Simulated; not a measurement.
# C6H13FHfN2: results and run times by method

C6H13FHfN2 has 23 atoms, and is taken here with a charge of +1 and with spin multiplicity 2. A run at the PBE0-DH/def2-mTZVP level (246 basis functions) took 24 s, on 4 threads of an AMD EPYC 7R13 (Zen 3). Every run below took under a minute.

Neighbour distances include: Hf–F 1.92 Å, Hf–N 2.01 to 2.02 Å, Hf–C 2.21 to 2.94 Å, C–N 1.44 to 1.45 Å. Single point, computed with an electronic-structure code. Settings: def2-mTZVP (246 functions); unrestricted; core potential. PBE0-DH (9 frozen orbitals) took 24 s on 4 threads of an AMD EPYC 7R13 (Zen 3). Result: energy −493.11892 hartree.

Another geometry was used too. Neighbour distances include: Hf–F 1.92 Å, Hf–N 1.93 to 1.96 Å, Hf–C 2.19 to 2.90 Å, C–N 1.38 to 1.74 Å. No bond of normal length joins C6H12FHfN2 and H, which come within 1.41 Å. The geometry need not be a minimum. Single point, computed with an electronic-structure code. Settings: def2-TZVP (397 functions); unrestricted; core potential. wPBEh took 9.1 s on one NVIDIA H100 GPU and 4 threads of an AMD EPYC 7R13 (Zen 3). Result: energy −492.71767 hartree.

A busy host probably lengthened the run of wPBEh.

The PBE0-DH/def2-mTZVP run was launched with `dft run in.yaml --threads 4 --pin off --events-out ev --progress --plain --max-ram 46080MiB --backend cpu`.

Times are wall-clock times, each measured once on a host shared with other jobs, which makes it rough. Other jobs may have used the GPU too. The times of the program are those of a development build of December 2026. Unless noted, its times include a search for a lower state from other starts. The results hold for the settings shown, and need not be converged.
